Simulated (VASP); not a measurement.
# Al2SiF2 at 2 levels of theory: results, times and hardware

The system is a periodic cell of composition Al2SiF2. A run at the r²SCAN level (10 atoms, 6×4×4 k mesh) took 2.1 min in VASP, with 8 MPI ranks on an Intel Xeon 6975P-C (Granite Rapids). Every run below took under five minutes.

Cell: 10 atoms, edges of 4.702, 4.972 and 7.357 Å, angles of 89.6°, 71.4° and 88.3°, 16.29 Å³ per atom. Single points with forces and stress, computed with VASP 6.6.1. Settings: plane waves to 520 eV with PAW (Al, F, Si); no spin polarisation.
- PBE (5×5×4 mesh): 50 s with 1 MPI rank on an Intel Xeon 6975P-C (Granite Rapids); no gap, pressure 0.0 GPa, largest force 0.069 eV/Å
- r²SCAN (6×4×4 mesh): 2.1 min with 8 MPI ranks on an Intel Xeon 6975P-C (Granite Rapids); no gap, pressure −2.7 GPa, largest force 0.443 eV/Å

No ratio is drawn from the two times, since the runs differ in hardware and settings.

The r²SCAN run was launched with `mpirun -np 8 vasp_std > vasp.out`.

Each time is the wall time of a single run on a shared host, where other jobs can slow it. Results belong to these settings; their convergence is not shown here.
